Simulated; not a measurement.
# The cost of calculations on Si3N2H9ClF

Si3N2H9ClF has 16 atoms, and is taken here as neutral and with spin multiplicity 2. A run at the CCSD(T)/def2-TZVPP level (387 basis functions) took 71 s, on one NVIDIA H100 GPU and 5 threads of an AMD EPYC 7R13 (Zen 3).

Neighbour distances include: Si–Cl 2.06 Å, Si–N 1.71 to 1.76 Å, Si–H 1.48 to 1.49 Å, F–H 0.95 Å. No bond of normal length joins Si3N2H8Cl and HF, which come within 1.76 Å. The geometry need not be a minimum. Single points, computed with an electronic-structure code. Settings: unrestricted.

| Method | Basis | Energy (hartree) | Correlation energy (hartree) | Wall time | Hardware | Notes |
| --- | --- | --- | --- | --- | --- | --- |
| BLYP-D4 | def2-TZVPP (387 functions) | −1543.66262 | – | 13 s | 1 × NVIDIA H100 + 5 threads, AMD EPYC 7R13 (Zen 3) |  |
| PBE-D4 | def2-TZVPP (387 functions) | −1542.83178 | – | 14 s | 1 × NVIDIA H100 + 5 threads, AMD EPYC 7R13 (Zen 3) |  |
| B97M-V | def2-TZVPP (387 functions) | −1543.29533 | – | 15 s | 1 × NVIDIA H100 + 5 threads, AMD EPYC 7R13 (Zen 3) |  |
| r²SCAN-D4 | def2-TZVPP (387 functions) | −1543.49077 | – | 16 s | 1 × NVIDIA H100 + 5 threads, AMD EPYC 7R13 (Zen 3) |  |
| HF | STO-3G (60 functions) | −1522.21014 | – | 1.8 s | 5 threads, AMD EPYC 7R13 (Zen 3) |  |
| B3LYP-D4 | def2-TZVPP (387 functions) | −1543.80863 | – | 11 s | 1 × NVIDIA H100 + 5 threads, AMD EPYC 7R13 (Zen 3) |  |
| PBE0-D4 | def2-TZVPP (387 functions) | −1542.96502 | – | 16 s | 1 × NVIDIA H100 + 5 threads, AMD EPYC 7R13 (Zen 3) |  |
| ωB97M-V | def2-TZVPP (387 functions) | −1543.53069 | – | 13 s | 1 × NVIDIA H100 + 5 threads, AMD EPYC 7R13 (Zen 3) |  |
| PBE-QIDH | def2-TZVPP (387 functions) | −1542.59137 | – | 16 s | 1 × NVIDIA H100 + 5 threads, AMD EPYC 7R13 (Zen 3) | 23 frozen orbitals |
| MP2 | def2-QZVPP (721 functions) | −1541.53988 | −1.34078 | 20 s | 1 × NVIDIA H100 + 5 threads, AMD EPYC 7R13 (Zen 3) | 23 frozen orbitals |
| RPA@PBE | def2-TZVPP (387 functions) | −1542.12330 | −2.07535 | 14 s | 1 × NVIDIA H100 + 5 threads, AMD EPYC 7R13 (Zen 3) | 23 frozen orbitals |
| CCSD(T) | def2-TZVPP (387 functions) | −1541.50720 | −1.35848 | 71 s | 1 × NVIDIA H100 + 5 threads, AMD EPYC 7R13 (Zen 3) | 23 frozen orbitals |

No ratio to PBE-D4/def2-TZVPP is drawn for the higher levels, because of different settings or searches for a lower state. A busy host probably lengthened several of these runs.

The CCSD(T)/def2-TZVPP run was launched with `dft run in.yaml --threads 5 --pin off --events-out ev --progress --plain --max-ram 66560MiB --backend cuda --devices 0, --max-vram 37GiB`.

Each time is the wall time of a single run on a shared host, where other jobs can slow it. Other jobs may have used the GPU too. The program was a development build of December 2026, and later builds may differ in speed. Unless noted, its times include a search for a lower state from other starts. Results belong to these settings; their convergence is not shown here.
